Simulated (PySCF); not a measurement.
# The cost of calculations on C4H9ClO

C4H9ClO (SMILES CC(O)C(C)Cl) has 15 atoms, and is taken here as neutral and with spin multiplicity 1. An NMR calculation at the PBE0/pcSseg-1 level (154 basis functions) needed 37 s in PySCF, on 1 thread of an Intel Xeon at 2.5 GHz.

Neighbour distances include: C–Cl 1.82 Å, C–O 1.40 Å, C–C 1.51 to 1.53 Å, O–H 0.97 Å. NMR calculations, run with PySCF 2.14.0 (with in-house routines). Settings: pcSseg-1 (154 functions); density fitting. Hardware for each run: 1 thread of an Intel Xeon at 2.5 GHz.

| Method | Mean C shielding (ppm) | Mean H shielding (ppm) | HOMO–LUMO gap (eV) | Wall time | Notes |
| --- | --- | --- | --- | --- | --- |
| PBE0 | 136.7 | 29.29 | 8.86 | 37 s | continuum solvent, acetonitrile |
| ωB97X-D | 136.9 | 29.45 | 12.60 | 58 s | continuum solvent, chloroform; also field gradients |

No ratio is drawn from the two times, since the runs differ in settings.

Each time is the wall time of a single run on a host shared with other jobs, which makes it rough. Results belong to these settings; their convergence is not shown here.
